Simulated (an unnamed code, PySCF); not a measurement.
# C7H5N at 5 levels of theory: results, times and hardware

C7H5N (SMILES C#Cc1cccnc1) has 13 atoms, and is taken here as neutral and with spin multiplicity 1. A run at the CCSD(T)/def2-SVP level (137 basis functions) needed 47 s in the unnamed code, on 2 threads of an Arm Neoverse V1.

Neighbour distances: C–N 1.32 Å, C–C 1.20 to 1.41 Å, C–H 1.05 to 1.08 Å. NMR calculations, computed with PySCF 2.14.0 (with in-house routines). Settings: pcSseg-1 (161 functions); density fitting.

| Method | Mean C shielding (ppm) | Mean H shielding (ppm) | HOMO–LUMO gap (eV) | Hardware | Notes |
| --- | --- | --- | --- | --- | --- |
| PW91 | 56.0 | 24.48 | 3.74 | 1 thread, Intel Xeon Platinum 8488C (Sapphire Rapids) | also fields on a grid |
| PBE0 | 59.7 | 24.41 | 5.88 | 1 thread, Intel Xeon Platinum 8581C (Emerald Rapids) | also field gradients |

Another geometry was used too. Neighbour distances: C–N 1.33 to 1.34 Å, C–C 1.21 to 1.43 Å, C–H 1.07 to 1.10 Å. Single points, run with the unnamed code. Each run used 2 threads of an Arm Neoverse V1.

| Method | Basis | Energy (hartree) | Correlation energy (hartree) | Wall time | Notes |
| --- | --- | --- | --- | --- | --- |
| MP2 | def2-TZVPP (318 functions) | −323.75421 | −1.27178 | 17 s | 8 frozen orbitals |
| CCSD(T) | def2-SVP (137 functions) | −323.26286 | −1.13698 | 47 s | 8 frozen orbitals |

No ratio is drawn from the two times, since the runs differ in settings.

Neighbour distances: C–N 1.32 Å, C–C 1.20 to 1.41 Å, C–H 1.05 to 1.08 Å. Single point, run with the unnamed code. Settings: def2-SVP (137 functions); no search from other starts. r²SCAN-D4 took 2.7 s on 2 threads of an Arm Neoverse V1. Result: energy −323.99926 hartree, HOMO–LUMO gap 4.13 eV.

The CCSD(T)/def2-SVP run was launched with `dft run input.yaml --threads 2 --pin off --max-ram 5220MiB --events-out events.jsonl --progress --plain --runs-dir runs`.

Times are wall-clock times, each measured once on a host shared with other jobs, which makes it rough. The unnamed code was a development build of December 2026, and later builds may differ in speed. Unless noted, its times include a search for a lower state from other starts. Results belong to these settings; their convergence is not shown here.
